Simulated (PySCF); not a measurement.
# How long does PBE0 take for C6H4N2O?

C6H4N2O (SMILES N#Cc1ccc[n+]([O-])c1) has 13 atoms, and is taken here as neutral and with spin multiplicity 1. A TDDFT calculation at the PBE0/def2-SVPD level (215 basis functions) took 60 s in PySCF, on 1 thread of an Arm Neoverse N1. Every run below took under five minutes.

Neighbour distances: N–O 1.25 Å, C–N 1.14 to 1.36 Å, C–C 1.37 to 1.42 Å, C–H 1.08 Å. TDDFT calculations with polarisability, computed with PySCF 2.14.0 (with in-house routines). Settings: density fitting.
- revPBE (6-31G-J, 124 functions; 6 singlets and 2 triplets; Tamm–Dancoff): 24 s on 1 thread of an Arm Neoverse V2; lowest singlet excitation 3.28 eV, HOMO–LUMO gap 2.98 eV
- PBE0 (def2-SVPD, 215 functions; 6 singlets and 2 triplets): 60 s on 1 thread of an Arm Neoverse N1; lowest singlet excitation 3.90 eV, HOMO–LUMO gap 4.79 eV

No cost ratio is given, since the runs differ in hardware and settings.

Each time is the wall time of a single run on a shared host, where other jobs can slow it. Results belong to these settings; their convergence is not shown here.
